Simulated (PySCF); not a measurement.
# C7H11Bi at 2 levels of theory: results, times and hardware

C7H11Bi has 19 atoms, and is taken here as neutral and with spin multiplicity 1. A run at the TPSSh level (179 basis functions) took 21 s in PySCF, on 4 threads of an Arm Neoverse V1, building on an earlier run. Every run below took under a minute.

Neighbour distances: C–Bi 2.28 to 2.36 Å, C–C 1.37 to 1.46 Å, C–H 1.09 to 1.10 Å. Single points with forces, computed with PySCF 2.14.0. Settings: Bi def2-SVP with ECP60, C def2-SVP, H def2-SVP (179 functions); density fitting; started from an earlier run. Hardware for each run: 4 threads of an Arm Neoverse V1.

| Method | Energy (hartree) | HOMO–LUMO gap (eV) | Dipole (D) | Wall time |
| --- | --- | --- | --- | --- |
| r²SCAN | −487.68124 | 3.67 | 1.82 | 20 s |
| TPSSh | −487.72454 | 4.17 | 1.71 | 21 s |

No ratio is drawn from the two times, because of a start from an earlier run.

The TPSSh run was launched with `OMP_NUM_THREADS=4 python run.py`.

Times are wall-clock times, each measured once on a host shared with other jobs, which makes it rough. Results belong to these settings; their convergence is not shown here.
